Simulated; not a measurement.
# The cost of calculations on Mg13O11

The system is a supercell of composition Mg13O11 with a charge of +2 per cell. A run at the HSE06 level (24 atoms, 1×1×1 shifted k mesh) needed 20 s, on one NVIDIA H100 GPU and 4 threads of an AMD EPYC 7R13 (Zen 3). Every run below took under a minute.

Cell: 24 atoms, edges of 5.960, 5.960 and 8.940 Å, angles of 60°, 9.36 Å³ per atom. Single points with forces, populations and analysis of states, computed with an electronic-structure code. Settings: a 1×1×1 shifted k mesh; no spin polarisation; symmetry off.

| Method | Basis | Gap (eV) | Largest force (eV/Å) | Wall time | Hardware |
| --- | --- | --- | --- | --- | --- |
| r²SCAN | PAW, 500 eV | 4.40 | 0.269 | 7.1 s | 4 threads, AMD EPYC 7R13 (Zen 3) |
| HSE06 | PAW, 420 eV | 5.10 | 0.234 | 20 s | 1 × NVIDIA H100 + 4 threads, AMD EPYC 7R13 (Zen 3) |

No cost ratio is given, since the runs differ in hardware and settings. At one k point in this cell, the results of HSE06 may be off.

The HSE06 run was launched with `dft run in.yaml --threads 4 --pin off --max-ram 61750MiB --runs-dir r --events-out ev --progress --plain --backend cuda --devices 0, --max-vram 37GiB`.

Each time is the wall time of a single run on a shared host, where other jobs can slow it. Other jobs may have used the GPU too. The program was a development build of December 2026, and later builds may differ in speed. Gaps lie between the cell's highest filled and lowest empty level on the k mesh. The 1×1×1 mesh is coarse, and a denser one would cost more. The results hold for the settings shown, and need not be converged.
